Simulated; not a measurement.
# Timings for C3H6ClF: LDA, CCSD(T) and more

C3H6ClF (SMILES CC(Cl)CF) has 11 atoms, and is taken here as neutral and with spin multiplicity 1. A run at the CCSD(T)/def2-TZVPP level (250 basis functions) took 4.3 min, on 4 threads of an Arm Neoverse N1. Every run below took under five minutes.

Neighbour distances: C–Cl 1.79 Å, C–F 1.38 Å, C–C 1.51 Å, C–H 1.09 Å. Single points, run with an electronic-structure code. Each one ran with 4 threads of an Arm Neoverse N1.

| Method | Basis | Energy (hartree) | Correlation energy (hartree) | HOMO–LUMO gap (eV) | Dipole (D) | Wall time | Notes |
| --- | --- | --- | --- | --- | --- | --- | --- |
| LDA | def2-TZVPP (250 functions) | −674.84220 | – | 6.55 | – | 2.5 s |  |
| revPBE-D4 | def2-TZVPP (250 functions) | −677.94756 | – | 6.69 | – | 3.1 s |  |
| B97M-V | def2-TZVPP (250 functions) | −677.92573 | – | 7.46 | – | 15 s |  |
| r²SCAN-D4 | def2-TZVPP (250 functions) | −677.93490 | – | 7.30 | 0.56 | 8.0 s | also forces |
| CAM-B3LYP-D4 | def2-TZVPP (250 functions) | −678.00905 | – | 11.74 | – | 5.5 s |  |
| HSE06-D4 | def2-TZVPP (250 functions) | −677.67439 | – | 8.43 | – | 5.5 s |  |
| PBE0-D4 | def2-TZVPP (250 functions) | −677.69394 | – | 9.22 | – | 4.6 s |  |
| PBE-QIDH | def2-TZVPP (250 functions) | −677.57758 | – | – | – | 8.5 s | 9 frozen orbitals |
| MP2 | def2-QZVPP (478 functions) | −677.19683 | −1.03607 | – | – | 35 s | 9 frozen orbitals |
| RPA@PBE | def2-TZVPP (250 functions) | −677.63714 | −1.55329 | – | – | 9.0 s | 9 frozen orbitals |
| CCSD(T) | def2-TZVPP (250 functions) | −677.18141 | −1.04317 | – | – | 4.3 min | 9 frozen orbitals |

On like hardware and at like settings, PBE-QIDH/def2-TZVPP took about 3.4 times as long as LDA/def2-TZVPP, RPA@PBE/def2-TZVPP about 3.7 times and CCSD(T)/def2-TZVPP about 110 times. No ratio to LDA/def2-TZVPP is drawn for r²SCAN-D4/def2-TZVPP or MP2/def2-QZVPP, since the runs differ in settings.

Each time is the wall time of a single run on a shared host, where other jobs can slow it. The times of the program are those of a development build of December 2026. Unless noted, its times include a search for a lower state from other starts. Results belong to these settings; their convergence is not shown here.
